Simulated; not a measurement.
# C10H10Ru: results and run times by method

C10H10Ru has 21 atoms, and is taken here with a charge of −1 and with spin multiplicity 2. A run at the PBE0-D4/def2-TZVP level (410 basis functions) needed 9.0 min, on 4 threads of an Intel Xeon Platinum 8488C (Sapphire Rapids).

Neighbour distances: Ru–C 2.18 Å, C–C 1.44 Å, C–H 1.10 Å. Single points, computed with an electronic-structure code. Settings: def2-TZVP (410 functions); unrestricted; no search from other starts; core potential. Each run used 4 threads of an Intel Xeon Platinum 8488C (Sapphire Rapids).

| Method | Energy (hartree) | Wall time | Notes |
| --- | --- | --- | --- |
| PBE-D4 | −481.69195 | 71 s | started from an earlier run |
| r²SCAN-D4 | −481.95697 | 1.9 min | started from an earlier run |
| PBE0-D4 | −481.67726 | 9.0 min |  |

No ratio to PBE-D4 is drawn for r²SCAN-D4 or PBE0-D4, because of different settings or a start from an earlier run. The highest filled level lies above zero in at least one run, where the extra charge is then held only by the finite basis.

The PBE0-D4 run was launched with `dft run in.yaml --threads 4 --pin off --events-out ev --progress --plain --max-ram 9574MiB`.

Each time is the wall time of a single run on a host shared with other jobs, which makes it rough. The times of the program are those of a development build of December 2026. The results hold for the settings shown, and need not be converged.
